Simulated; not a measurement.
# Timings for Al2SiH5OF: r²SCAN, CCSD(T) and more

Al2SiH5OF has 10 atoms, and is taken here as neutral and with spin multiplicity 1. A run at the CCSD(T)/def2-SVP level (107 basis functions) took 7.5 s, on 2 threads of an Intel Xeon Platinum 8488C (Sapphire Rapids).

Neighbour distances include: Al–Al 2.51 Å, Al–F 1.67 Å, Si–O 1.70 Å, Al–O 1.89 to 1.91 Å. Single points, computed with an electronic-structure code. Each one ran with 2 threads of an Intel Xeon Platinum 8488C (Sapphire Rapids).

| Method | Basis | Energy (hartree) | Correlation energy (hartree) | Wall time | Notes |
| --- | --- | --- | --- | --- | --- |
| MP2 | def2-TZVPP (258 functions) | −951.01818 | −0.76977 | 6.3 s | 17 frozen orbitals |
| CCSD(T) | def2-SVP (107 functions) | −950.40806 | −0.65806 | 7.5 s | 17 frozen orbitals |

No cost ratio is given, since the runs differ in settings.

Another geometry was used too. Neighbour distances include: Al–Al 2.50 Å, Al–F 1.66 Å, Si–O 1.67 Å, Al–O 1.81 to 1.97 Å. Single point, computed with an electronic-structure code. Settings: def2-SVP (107 functions); no search from other starts. r²SCAN-D4 took 1.6 s on 2 threads of an Intel Xeon Platinum 8488C (Sapphire Rapids). Result: energy −952.01898 hartree, HOMO–LUMO gap 4.00 eV.

The CCSD(T)/def2-SVP run was launched with `dft run input.yaml --threads 2 --pin off --max-ram 4350MiB --events-out events.jsonl --progress --plain --runs-dir runs`.

Each time is the wall time of a single run on a shared host, where other jobs can slow it. The times of the program are those of a development build of December 2026. Unless noted, its times include a search for a lower state from other starts. The results hold for the settings shown, and need not be converged.
